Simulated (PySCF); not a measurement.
# Timings for C9H9FO2: mPW1PW91 and PBE0

C9H9FO2 (SMILES COc1cccc2c1C(F)CO2) has 21 atoms, and is taken here as neutral and with spin multiplicity 1. A run at the PBE0/def2-SVP level (213 basis functions) took 19 s in PySCF, on 1 thread of an Arm Neoverse V2. Every run below took under a minute.

Neighbour distances: C–F 1.39 Å, C–O 1.35 to 1.42 Å, C–C 1.38 to 1.54 Å, C–H 1.08 to 1.09 Å. NMR calculation with field gradients, computed with PySCF 2.14.0 (with in-house routines). Settings: pcSseg-1 (249 functions); density fitting; continuum solvent, acetone. mPW1PW91 took 48 s on 1 thread of an Arm Neoverse V2. Result: mean C shielding 70.4 ppm, mean H shielding 26.09 ppm, HOMO–LUMO gap 6.04 eV.

The geometry is the same as above. Single point, run with PySCF 2.14.0 (with in-house routines). Settings: def2-SVP (213 functions); density fitting; continuum solvent, acetone. PBE0 took 19 s on 1 thread of an Arm Neoverse V2. Result: energy −597.55521 hartree, HOMO–LUMO gap 6.07 eV, dipole 2.76 D.

Each time is the wall time of a single run on a shared host, where other jobs can slow it. Results belong to these settings; their convergence is not shown here.
